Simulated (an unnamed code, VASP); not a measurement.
# K2PtCl6 at 2 levels of theory: results, times and hardware

The system is a crystal of composition K2PtCl6. A run at the r²SCAN level (9 atoms, 2×2×2 k mesh) finished in 6.5 min in VASP, with 1 MPI rank on an AMD EPYC (Zen 5).

Cell: 9 atoms, space group Fm-3m, edges of 6.887 Å, angles of 60°, 25.67 Å³ per atom. Single points with forces and stress, computed with VASP 6.6.1. Settings: a 2×2×2 k mesh; no spin polarisation; symmetry off. Each one ran with 1 MPI rank on an AMD EPYC (Zen 5).
- PBE (plane waves to 500 eV with PAW (Cl, K_sv, Pt)): 88 s; gap 1.77 eV, pressure 2.1 GPa, largest force 0.247 eV/Å
- r²SCAN (plane waves to 550 eV with PAW (Cl, K_sv, Pt)): 6.5 min; gap 2.06 eV, pressure 0.8 GPa, largest force 0.147 eV/Å

No cost ratio is given, since the runs differ in settings. The time of r²SCAN includes a first step with PBE, which took 98 s.

Starting cell: 9 atoms, space group Fm-3m, edges of 6.971 Å, angles of 60°, 26.61 Å³ per atom. Relaxation of cell and atoms, computed with the unnamed code. Further output: DOS, Bader charges, populations and fields on a grid. Settings: plane waves to 500 eV with PAW; a 6×6×6 k mesh; no spin polarisation; started from an earlier run. r²SCAN result: relaxed volume 26.12 Å³/atom, gap 2.05 eV.

Each step of the r²SCAN (VASP) run was launched with `mpirun -np 1 vasp_std > vasp.out`.

Times are wall-clock times, each measured once on a shared host, where other jobs can slow it. Gaps are read on the k mesh, which can miss the band edges. The results hold for the settings shown, and need not be converged.
